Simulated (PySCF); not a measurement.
# The cost of calculations on CH7NO2Si2

CH7NO2Si2 (SMILES O=CN[SiH2][SiH2]O) has 13 atoms, and is taken here as neutral and with spin multiplicity 1. An NMR calculation at the PBE0/pcSseg-1 level (151 basis functions) took 38 s in PySCF, on 1 thread of an Arm Neoverse N1. Every run below took under a minute.

Neighbour distances include: Si–Si 2.31 Å, Si–O 1.62 Å, Si–N 1.78 Å, C–O 1.21 Å. NMR calculation with field gradients and fields on a grid, run with PySCF 2.14.0 (with in-house routines). Settings: pcSseg-1 (151 functions); density fitting. PBE0 took 38 s on 1 thread of an Arm Neoverse N1. Result: mean C shielding 16.0 ppm, mean H shielding 26.56 ppm, HOMO–LUMO gap 7.47 eV.

Another geometry was used too. Neighbour distances include: Si–Si 2.34 Å, Si–O 1.65 Å, Si–N 1.82 Å, C–O 1.23 Å. NMR calculation, run with PySCF 2.14.0 (with in-house routines). Settings: pcSseg-1 (151 functions); density fitting; continuum solvent, acetone. BLYP took 11 s on 1 thread of an Arm Neoverse V1. Result: mean C shielding 5.4 ppm, mean H shielding 26.41 ppm, HOMO–LUMO gap 5.04 eV.

Times are wall-clock times, each measured once on a host shared with other jobs, which makes it rough. Results belong to these settings; their convergence is not shown here.
